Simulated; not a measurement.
# Timings for C22H24O3Si2: PBE and PBE0

C22H24O3Si2 (SMILES C[Si](C)(C)C#Cc1ccc(-c2ccc(-c3ccc(C#C[Si](C)(C)C)o3)o2)o1) has 51 atoms, and is taken here as neutral and with spin multiplicity 3, which need not be its ground state. A run at the PBE0-D4/def2-TZVP level (993 basis functions) needed 13 s, on one NVIDIA H100 GPU and 2 threads of an AMD EPYC 7R13 (Zen 3). Every run below took under a minute.

Neighbour distances: Si–C 1.85 to 1.89 Å, C–O 1.36 to 1.38 Å, C–C 1.24 to 1.43 Å, C–H 1.09 to 1.11 Å. Single points, run with an electronic-structure code. Settings: def2-TZVP (993 functions); unrestricted; no search from other starts; density fitting. Hardware for each run: one NVIDIA H100 GPU and 2 threads of an AMD EPYC 7R13 (Zen 3).
- PBE-D4 (started from an earlier run): 9.0 s; energy −1656.16719 hartree
- PBE0-D4: 13 s; energy −1656.27542 hartree

No ratio is drawn from the two times, since the runs differ in settings.

The PBE0-D4 run was launched with `dft run in.yaml --threads 2 --pin off --events-out ev --progress --plain --max-ram 20480MiB --backend cuda --devices 0, --max-vram 18GiB`.

Each time is the wall time of a single run on a shared host, where other jobs can slow it. Other jobs may have used the GPU too. The times of the program are those of a development build of December 2026. Results belong to these settings; their convergence is not shown here.
